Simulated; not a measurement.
# Timings for C3H4O2S: PBE, MP2 and more

C3H4O2S (SMILES S=C1OCCO1) has 10 atoms, and is taken here as neutral and with spin multiplicity 1. A run at the MP2/def2-QZVPP level (465 basis functions) needed 53 s, on 8 threads of an Intel Xeon at 2.5 GHz (Skylake/Cascade Lake). Every run below took under five minutes.

Neighbour distances: C–S 1.62 Å, C–O 1.34 to 1.43 Å, C–C 1.52 Å, C–H 1.09 Å. Single points, run with an electronic-structure code. Each one ran with 8 threads of an Intel Xeon at 2.5 GHz (Skylake/Cascade Lake).

| Method | Basis | Energy (hartree) | Correlation energy (hartree) | Wall time | Notes |
| --- | --- | --- | --- | --- | --- |
| LDA | def2-TZVPP | −661.97711 | – | 1.9 s |  |
| PBE-D4 | def2-TZVPP | −665.00731 | – | 2.7 s |  |
| r²SCAN-D4 | def2-TZVPP | −665.30655 | – | 4.9 s |  |
| B3LYP-D4 | def2-TZVPP | −665.49937 | – | 3.7 s |  |
| PBE0-D4 | def2-SVP (108 functions) | −664.59809 | – | 1.4 s |  |
| ωB97M-V | def2-TZVPP | −665.36170 | – | 8.9 s |  |
| B2PLYP | def2-TZVPP | −665.14334 | – | 8.6 s | 10 frozen orbitals |
| MP2 | def2-QZVPP (465 functions) | −664.50968 | −1.19633 | 53 s | 10 frozen orbitals |
| CCSD(T) | def2-TZVPP | −664.48469 | −1.19443 | 2.5 min | 10 frozen orbitals |

With matching settings and hardware, ωB97M-V/def2-TZVPP took about 3.3 times as long as PBE-D4/def2-TZVPP, B2PLYP/def2-TZVPP about 3.2 times and CCSD(T)/def2-TZVPP about 57 times. No ratio to PBE-D4/def2-TZVPP is drawn for PBE0-D4/def2-SVP or MP2/def2-QZVPP, since the runs differ in settings.

The MP2/def2-QZVPP run was launched with `dft run input.yaml --threads 8 --pin off --max-ram 22528MiB --backend cpu --events-out ev --progress --plain --runs-dir out`.

Each time is the wall time of a single run on a shared host, where other jobs can slow it. The program was a development build of December 2026, and later builds may differ in speed. Unless noted, its times include a search for a lower state from other starts. The results hold for the settings shown, and need not be converged.
